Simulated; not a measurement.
# The cost of calculations on CH3CuNO

CH3CuNO has 7 atoms, and is taken here with a charge of +1 and with spin multiplicity 1. A run at the CCSD(T)/def2-TZVPPD level (232 basis functions) took 1.7 min, on 4 threads of an Arm Neoverse V1.

Neighbour distances include: Cu–O 1.88 Å, C–O 1.24 Å, C–N 1.31 Å, N–H 1.01 Å. Single points, computed with an electronic-structure code. Hardware for each run: 4 threads of an Arm Neoverse V1.

| Method | Basis | Energy (hartree) | Correlation energy (hartree) | HOMO–LUMO gap (eV) | Wall time | Notes |
| --- | --- | --- | --- | --- | --- | --- |
| PBE-D4 | def2-TZVPPD (232 functions) | −1809.82965 | – | – | 2.0 s |  |
| revPBE-D4 | def2-TZVPPD (232 functions) | −1810.12709 | – | – | 2.2 s |  |
| B97M-V | def2-TZVPPD (232 functions) | −1809.88670 | – | – | 9.0 s |  |
| r²SCAN-D4 | def2-TZVPPD (232 functions) | −1810.15657 | – | – | 4.1 s |  |
| HF | STO-3G (36 functions) | −1786.90567 | – | – | 0.85 s |  |
| HSE06-D4 | def2-TZVPPD (232 functions) | −1809.82375 | – | – | 2.8 s |  |
| PBE0-D4 | def2-TZVPPD (232 functions) | −1809.83465 | – | 5.37 | 2.8 s |  |
| ωB97M-V | def2-TZVPPD (232 functions) | −1810.12106 | – | – | 9.0 s |  |
| B2PLYP | def2-TZVPPD (232 functions) | −1809.86699 | – | – | 8.0 s | 12 frozen orbitals |
| MP2 | def2-QZVPPD (391 functions) | −1808.95459 | −1.13983 | – | 14 s | 12 frozen orbitals |
| CCSD(T) | def2-TZVPPD (232 functions) | −1808.82929 | −1.06214 | – | 1.7 min | 12 frozen orbitals |

At the same numerical settings on the same kind of machine, ωB97M-V/def2-TZVPPD took about 4.4 times as long as PBE-D4/def2-TZVPPD, B2PLYP/def2-TZVPPD about 3.9 times and CCSD(T)/def2-TZVPPD about 49 times. No ratio to PBE-D4/def2-TZVPPD is drawn for MP2/def2-QZVPPD, since the runs differ in settings.

The CCSD(T)/def2-TZVPPD run was launched with `dft run in.yaml --threads 4 --pin off --events-out ev --progress --plain --max-ram 9574MiB`.

Each time is the wall time of a single run on a shared host, where other jobs can slow it. The program was a development build of December 2026, and later builds may differ in speed. Unless noted, its times include a search for a lower state from other starts. Results belong to these settings; their convergence is not shown here.
